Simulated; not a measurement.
# AlBH2O at 6 levels of theory: results, times and hardware

AlBH2O has 5 atoms, and is taken here as neutral and with spin multiplicity 1. A run at the CCSD(T)/def2-TZVPP level (132 basis functions) finished in 8.5 s, on 2 threads of an Arm Neoverse V1. Every run below took under ten seconds.

Neighbour distances: Al–B 2.16 Å, B–O 1.30 Å, Al–H 1.62 Å, O–H 0.96 Å. Single points, run with an electronic-structure code. Settings: def2-TZVPP (132 functions). Each one ran with 2 threads of an Arm Neoverse V1.

| Method | Energy (hartree) | Correlation energy (hartree) | HOMO–LUMO gap (eV) | Wall time | Notes |
| --- | --- | --- | --- | --- | --- |
| PBE-D4 | −343.43827 | – | – | 1.1 s |  |
| r²SCAN-D4 | −343.60629 | – | – | 2.9 s |  |
| B3LYP-D4 | −343.72673 | – | – | 1.4 s |  |
| PBE0-D4 | −343.45893 | – | 2.75 | 1.3 s |  |
| ωB97M-V | −343.63747 | – | – | 4.5 s |  |
| CCSD(T) | −343.05602 | −0.44018 | – | 8.5 s | 7 frozen orbitals |

At the same numerical settings on the same kind of machine, r²SCAN-D4 took about 2.5 times as long as PBE-D4, ωB97M-V about 3.9 times and CCSD(T) about 7.4 times.

The CCSD(T) run was launched with `dft run in.yaml --threads 2 --pin off --events-out ev --progress --plain --max-ram 4352MiB`.

Times are wall-clock times, each measured once on a shared host, where other jobs can slow it. The times of the program are those of a development build of December 2026. Unless noted, its times include a search for a lower state from other starts. Results belong to these settings; their convergence is not shown here.
